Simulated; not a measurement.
# Timings for C5H6NOP: HF and r²SCAN

C5H6NOP (SMILES Nc1cccpc1O) has 14 atoms, and is taken here as neutral and with spin multiplicity 1. A run at the r²SCAN-D4/def2-SVP level (146 basis functions) needed 3.9 s, on 2 threads of an Arm Neoverse V2. Every run below took under ten seconds.

Neighbour distances include: C–P 1.73 to 1.74 Å, C–O 1.37 Å, C–N 1.40 Å, C–C 1.38 to 1.40 Å. Single points, computed with an electronic-structure code. Each one ran with 2 threads of an Arm Neoverse V2.

| Method | Basis | Energy (hartree) | HOMO–LUMO gap (eV) | Wall time | Notes |
| --- | --- | --- | --- | --- | --- |
| r²SCAN-D4 | def2-SVP (146 functions) | −664.91184 | 3.61 | 3.9 s | no search from other starts |
| HF | STO-3G (50 functions) | −654.96226 | – | 0.32 s |  |

No cost ratio is given, since the runs differ in settings.

The r²SCAN-D4/def2-SVP run was launched with `dft run input.yaml --threads 2 --pin off --max-ram 5220MiB --events-out events.jsonl --progress --plain --runs-dir runs`.

Each time is the wall time of a single run on a shared host, where other jobs can slow it. The times of the program are those of a development build of December 2026. Unless noted, its times include a search for a lower state from other starts. The results hold for the settings shown, and need not be converged.
